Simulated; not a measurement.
CHNS at 6 levels of theory: results, times and hardware

CHNS has 4 atoms, and is taken here as neutral and with spin multiplicity 1. A run at the CCSD(T)/def2-TZVPP level (118 basis functions) took 5.5 s, on 2 threads of an Intel Xeon Platinum 8259CL (Cascade Lake). Every run below took under ten seconds.

Neighbour distances: N–S 1.46 Å, C–S 1.52 Å, C–H 1.08 Å. Single points, computed with an electronic-structure code. Settings: def2-TZVPP (118 functions). Hardware for each run: 2 threads of an Intel Xeon Platinum 8259CL (Cascade Lake).

Method     Energy (hartree)  Correlation energy (hartree)  HOMO–LUMO gap (eV)  Wall time  Notes
PBE-D4     −491.23559        –                             –                   1.1 s
r²SCAN-D4  −491.42562        –                             –                   1.8 s
B3LYP-D4   −491.51363        –                             –                   1.1 s
PBE0-D4    −491.24304        –                             4.52                1.6 s
ωB97M-V    −491.42909        –                             –                   4.1 s
CCSD(T)    −490.83592        −0.61603                      –                   5.5 s      7 frozen orbitals

On like hardware and at like settings, r²SCAN-D4 took about 1.6 times as long as PBE-D4, ωB97M-V about 3.7 times and CCSD(T) about 5.0 times.

The CCSD(T) run was launched with:
    dft run in.yaml --threads 2 --pin off --events-out ev --progress --plain --max-ram 4352MiB

Times are wall-clock times, each measured once on a host shared with other jobs, which makes it rough. The times of the program are those of a development build of December 2026. Unless noted, its times include a search for a lower state from other starts. Results belong to these settings; their convergence is not shown here.
